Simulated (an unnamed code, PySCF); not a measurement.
# What r²SCAN and CCSD(T) cost for C3H6F2SSi

C3H6F2SSi (SMILES CSC(=CF)[SiH2]F) has 13 atoms, and is taken here as neutral and with spin multiplicity 1. A run at the CCSD(T)/def2-SVP level (136 basis functions) finished in 25 s in the unnamed code, on 4 threads of an Arm Neoverse V1.

Neighbour distances include: Si–F 1.63 Å, C–S 1.77 to 1.82 Å, Si–C 1.86 Å, C–F 1.34 Å. Single points, computed with the unnamed code. Hardware for each run: 4 threads of an Arm Neoverse V1.
- MP2 (def2-TZVPP, 323 functions; 15 frozen orbitals): 10 s; energy −1003.91697 hartree, correlation energy −1.28552 hartree
- CCSD(T) (def2-SVP, 136 functions; 15 frozen orbitals): 25 s; energy −1003.08760 hartree, correlation energy −1.08896 hartree

No cost ratio is given, since the runs differ in settings.

Another geometry was used too. Neighbour distances include: Si–F 1.61 Å, C–S 1.76 to 1.82 Å, Si–C 1.89 Å, C–F 1.35 Å. NMR calculation with field gradients, run with PySCF 2.14.0 (with in-house routines). Settings: pcSseg-1 (163 functions); density fitting; PBE0. Result: mean C shielding 88.7 ppm, mean H shielding 27.44 ppm, HOMO–LUMO gap 6.08 eV.

Neighbour distances include: Si–F 1.61 Å, C–S 1.76 to 1.82 Å, Si–C 1.89 Å, C–F 1.35 Å. Single point, computed with the unnamed code. Settings: def2-SVP (136 functions); no search from other starts. r²SCAN-D4 took 1.9 s on 4 threads of an Arm Neoverse V1. Result: energy −1004.65885 hartree.

The CCSD(T)/def2-SVP run was launched with `dft run input.yaml --threads 4 --pin off --max-ram 7830MiB --events-out events.jsonl --progress --plain --runs-dir runs`.

Each time is the wall time of a single run on a host shared with other jobs, which makes it rough. The unnamed code was a development build of December 2026, and later builds may differ in speed. Unless noted, its times include a search for a lower state from other starts. The results hold for the settings shown, and need not be converged.
